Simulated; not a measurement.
Lu2N3: results and run times by method

The system is a crystal of composition Lu2N3. A run at the r²SCAN level (5 atoms, 10×10×6 k mesh) needed 3.4 min, on 1 thread of an Arm Neoverse N1. Every run below took under five minutes.

Starting cell: 5 atoms, space group Pmm2, edges of 3.625, 3.677 and 6.340 Å, angles of 90°, 16.90 Å³ per atom. Relaxation of cell and atoms, computed with an electronic-structure code. Settings: plane waves to 420 eV with PAW; a 5×4×3 k mesh; no spin polarisation. PBE took 4.0 min on 1 thread of an Arm Neoverse N1. Result: relaxed volume 13.27 Å³/atom, no gap.

Another cell: 5 atoms, space group Pmm2, edges of 3.055, 3.268 and 6.638 Å, angles of 90°, 13.25 Å³ per atom. Single point with forces and stress, run with an electronic-structure code. Settings: plane waves to 500 eV with PAW; a 10×10×6 k mesh; no spin polarisation. r²SCAN took 3.4 min on 1 thread of an Arm Neoverse N1. Result: no gap, pressure −3.3 GPa, largest force 0.228 eV/Å.

The r²SCAN run was launched with:
    dft run input.yaml --threads 1 --pin off --max-ram 2560MiB --backend cpu --events-out ev --progress --plain --runs-dir out

Times are wall-clock times, each measured once on a host shared with other jobs, which makes it rough. The times of the program are those of a development build of December 2026. Results belong to these settings; their convergence is not shown here.
